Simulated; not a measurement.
CH5FGeSSi: results and run times by method

CH5FGeSSi (SMILES F[SiH]1C[S][GeH2]1) has 10 atoms, and is taken here as neutral and with spin multiplicity 1. A run at the CCSD(T)/def2-TZVPP level (264 basis functions) took 2.6 min, on 4 threads of an Intel Xeon Platinum 8488C (Sapphire Rapids). Every run below took under five minutes.

Neighbour distances include: Ge–S 2.27 Å, Ge–Si 2.35 Å, Si–F 1.60 Å, C–S 1.84 Å. Single points, run with an electronic-structure code. Hardware for each run: 4 threads of an Intel Xeon Platinum 8488C (Sapphire Rapids).

Method     Basis                       Energy (hartree)  Correlation energy (hartree)  HOMO–LUMO gap (eV)  Dipole (D)  Wall time  Notes
BLYP-D4    def2-TZVPP (264 functions)  −2905.84667       –                             4.39                –           1.8 s
revPBE-D4  def2-TZVPP (264 functions)  −2905.49727       –                             4.50                –           1.7 s
B97M-V     def2-TZVPP (264 functions)  −2905.21696       –                             4.99                –           6.5 s
r²SCAN-D4  def2-TZVPP (264 functions)  −2905.68914       –                             4.92                0.32        3.7 s      also forces
HSE06-D4   def2-TZVPP (264 functions)  −2905.13605       –                             5.65                –           3.6 s
PBE0-D4    def2-TZVPP (264 functions)  −2905.15641       –                             6.42                –           3.1 s
ωB97X-V    def2-TZVPP (264 functions)  −2905.47116       –                             10.69               –           7.5 s
B2PLYP     def2-TZVPP (264 functions)  −2905.10398       –                             –                   –           5.5 s      21 frozen orbitals
MP2        def2-QZVPP (493 functions)  −2903.57152       −1.29160                      –                   –           22 s       21 frozen orbitals
RPA@PBE    def2-TZVPP (264 functions)  −2903.69249       −1.56374                      –                   –           4.5 s      21 frozen orbitals
CCSD(T)    def2-TZVPP (264 functions)  −2903.25795       −1.04661                      –                   –           2.6 min    21 frozen orbitals

At the same numerical settings on the same kind of machine, B2PLYP/def2-TZVPP took about 3.1 times as long as BLYP-D4/def2-TZVPP, RPA@PBE/def2-TZVPP about 2.5 times and CCSD(T)/def2-TZVPP about 87 times. No ratio to BLYP-D4/def2-TZVPP is drawn for r²SCAN-D4/def2-TZVPP or MP2/def2-QZVPP, since the runs differ in settings.

The CCSD(T)/def2-TZVPP run was launched with:
    dft run in.yaml --threads 4 --pin off --events-out ev --progress --plain --max-ram 10444MiB

Times are wall-clock times, each measured once on a host shared with other jobs, which makes it rough. The times of the program are those of a development build of December 2026. Unless noted, its times include a search for a lower state from other starts. The results hold for the settings shown, and need not be converged.
